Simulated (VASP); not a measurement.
# Timings for TmPd3B: PBE and r²SCAN

The system is a crystal of composition TmPd3B. A run at the r²SCAN level (5 atoms, 5×5×5 k mesh) finished in 19 min in VASP, with 1 MPI rank on an Intel Xeon.

Cell: 5 atoms, space group Pm-3m, edges of 4.111 Å, angles of 90°, 13.90 Å³ per atom. Single points with populations and fields on a grid, run with VASP 6.6.1. Settings: spin-polarised.
- PBE+U (plane waves to 520 eV with PAW (B, Pd, Tm); 6×6×6 mesh; U = 5.8 eV on Tm): 13 min with 1 MPI rank on an Intel Xeon Platinum 8559C (Emerald Rapids); no gap, pressure 26.6 GPa, net moment 1.61 μB
- r²SCAN (plane waves to 800 eV with PAW (B, Pd, Tm); 5×5×5 mesh): 19 min with 1 MPI rank on an Intel Xeon; no gap, pressure 23.7 GPa, net moment 1.58 μB

No ratio is drawn from the two times, since the runs differ in hardware and settings. The time of r²SCAN includes a first step with PBE, which took 7.5 min.

Each step of the r²SCAN run was launched with `mpirun -np 1 vasp_std > vasp.out`.

Each time is the wall time of a single run on a host shared with other jobs, which makes it rough. Some runs may not have reached the lowest state. Results belong to these settings; their convergence is not shown here.
